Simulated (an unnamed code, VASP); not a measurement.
# What PBE and B3LYP cost for PdAg

The system is a crystal of composition PdAg. A relaxation of cell and atoms at the B3LYP level (2 atoms, 6×6×3 k mesh) finished in 77 s in the unnamed code, on one NVIDIA H100 GPU and 2 threads of an AMD EPYC 7R13 (Zen 3).

Starting cell: 2 atoms, space group P-6m2, edges of 2.814, 2.814 and 4.679 Å, angles of 90°, 90° and 120°, 16.04 Å³ per atom. Relaxations of cell and atoms, computed with the unnamed code. Settings: plane waves to 420 eV with PAW; no spin polarisation.

| Method | k mesh | Relaxed volume (Å³/atom) | Gap (eV) | Wall time | Hardware | Notes |
| --- | --- | --- | --- | --- | --- | --- |
| PBE | 12×12×8 | 16.45 | none | 7.1 s | 2 threads, Intel Xeon 6975P-C (Granite Rapids) |  |
| HF | 6×6×3 | 20.16 | none | 89 s | 1 × NVIDIA H100 + 2 threads, AMD EPYC 7R13 (Zen 3) |  |
| B3LYP | 6×6×3 | 17.11 | none | 77 s | 1 × NVIDIA H100 + 2 threads, AMD EPYC 7R13 (Zen 3) | also fields on a grid |
| HSE06 | 6×6×3 | 16.11 | none | 1.8 min | 1 × NVIDIA H100 + 2 threads, AMD EPYC 7R13 (Zen 3) |  |
| PBEsol0 | 6×6×3 | 15.44 | none | 67 s | 1 × NVIDIA H100 + 2 threads, AMD EPYC 7R13 (Zen 3) |  |

No ratio to PBE is drawn for B3LYP, HSE06 or PBEsol0, since the runs differ in hardware and settings.

Starting cell: 4 atoms, space group P-6m2, edges of 2.821, 4.683 and 4.886 Å, angles of 90°, 16.14 Å³ per atom. Relaxation of cell and atoms, computed with the unnamed code. Settings: plane waves to 500 eV with PAW; a 14×10×10 k mesh; no spin polarisation. r²SCAN took 9.7 min on 1 thread of an AMD EPYC 7R43 (Zen 3). Result: relaxed volume 15.99 Å³/atom, no gap.

Cell: 2 atoms, space group P-6m2, edges of 2.814, 2.814 and 4.679 Å, angles of 90°, 90° and 120°, 16.04 Å³ per atom. Single points with forces and stress, run with VASP 6.6.1. Settings: no spin polarisation.

| Method | Basis | k mesh | Gap (eV) | Pressure (GPa) |
| --- | --- | --- | --- | --- |
| PBE | PAW (Ag, Pd), 520 eV | 11×11×6 | none | 3.1 |
| HF | PAW (Ag, Pd), 400 eV | 6×6×3 | none | 16.0 |
| HSE06 | PAW (Ag, Pd), 400 eV | 6×6×4 | none | 0.7 |

Each step of the HSE06 (VASP) run was launched with `mpirun -np 1 vasp_std > vasp.out`.

Times are wall-clock times, each measured once on a shared host, where other jobs can slow it. Other jobs may have used the GPU too. The unnamed code was a development build of December 2026, and later builds may differ in speed. Results belong to these settings; their convergence is not shown here.
